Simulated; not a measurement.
# Timings for Al15N15Te: PBE, HSE06 and more

The system is a supercell of composition Al15N15Te with a charge of −1 per cell. A run at the HSE06 level (31 atoms, 1×1×1 shifted k mesh) took 30 s, on 8 threads of an Intel Xeon Platinum 8375C (Ice Lake), building on an earlier run. Every run below took under a minute.

Cell: 31 atoms, edges of 6.260, 6.260 and 10.035 Å, angles of 90°, 90° and 120°, 10.98 Å³ per atom. Single points with forces, run with an electronic-structure code. Settings: a 1×1×1 shifted k mesh; spin-polarised; total moment held. Hardware for each run: 8 threads of an Intel Xeon Platinum 8375C (Ice Lake).

| Method | Basis | Gap (eV) | Largest force (eV/Å) | Net moment (μB) | Wall time | Notes |
| --- | --- | --- | --- | --- | --- | --- |
| PBE | PAW (an earlier set), 550 eV | 0.49 | 0.033 | 1.00 | 6.1 s |  |
| r²SCAN | PAW (an earlier set), 500 eV | 0.85 | 0.347 | 1.00 | 9.1 s |  |
| HSE06 | PAW (an earlier set), 420 eV | 1.59 | 0.203 | 1.00 | 30 s | started from an earlier run; also populations, field gradients and analysis of states |

No ratio to PBE is drawn for r²SCAN or HSE06, since the runs differ in settings. At one k point in this cell, the results of HSE06 may be off.

The HSE06 run was launched with `dft run input.yaml --threads 8 --pin off --max-ram 18841MiB --backend cpu --events-out ev --progress --plain --runs-dir out`.

Each time is the wall time of a single run on a shared host, where other jobs can slow it. The times of the program are those of a development build of December 2026. With spin, its times can include a search for a lower state. Gaps lie between the cell's highest filled and lowest empty level on the k mesh. The 1×1×1 mesh is coarse, and a denser one would cost more. The results hold for the settings shown, and need not be converged.
